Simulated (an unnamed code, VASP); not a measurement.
GaAlN2 at 5 levels of theory: results, times and hardware

The system is a crystal of composition GaAlN2. A run at the HSE06 level (8 atoms, 6×6×6 k mesh) finished in 70 s in the unnamed code, on one NVIDIA H100 GPU and 2 threads of an AMD EPYC 7R13 (Zen 3).

Cell: 8 atoms, space group I4_1/amd, edges of 5.066 Å, angles of 131.9°, 131.9° and 70.4°, 8.82 Å³ per atom. Single points with forces, stress and bands on a path, run with the unnamed code. Settings: no spin polarisation.

Method  Basis        k mesh  Gap (eV)  Pressure (GPa)  Largest force (eV/Å)  Wall time  Hardware                                            Notes
PBE     PAW, 420 eV  8×8×8   2.15      7.4             0.061                 5.0 s      2 threads, AMD EPYC 7R13 (Zen 3)
r²SCAN  PAW, 500 eV  8×8×8   2.76      0.0             0.000                 8.3 s      2 threads, AMD EPYC 7R13 (Zen 3)
HSE06   PAW, 420 eV  6×6×6   3.50      −1.5            0.005                 70 s       1 × NVIDIA H100 + 2 threads, AMD EPYC 7R13 (Zen 3)
PBE0    PAW, 420 eV  6×6×6   4.21      −1.6            0.008                 79 s       1 × NVIDIA H100 + 2 threads, AMD EPYC 7R13 (Zen 3)  also fields on a grid

No ratio to PBE is drawn for r²SCAN, HSE06 or PBE0, since the runs differ in hardware or settings.

Starting cell: 8 atoms, space group I4_1/amd, edges of 5.073 Å, angles of 131.9°, 131.9° and 70.4°, 8.86 Å³ per atom. Relaxation of cell and atoms, run with VASP 6.6.1. Settings: plane waves to 660 eV with PAW (Al, Ga_d, N); an 8×8×8 k mesh; no spin polarisation. r²SCAN+rVV10 result: relaxed volume 8.80 Å³/atom, gap 2.74 eV.

r²SCAN+rVV10 includes a first relaxation with PBE.

Each step of the r²SCAN+rVV10 run was launched with:
    mpirun -np 1 vasp_std > vasp.out

Times are wall-clock times, each measured once on a host shared with other jobs, which makes it rough. Other jobs may have used the GPU too. The times of the unnamed code are those of a development build of December 2026. Gaps are read on the k mesh, which can miss the band edges. Results belong to these settings; their convergence is not shown here.
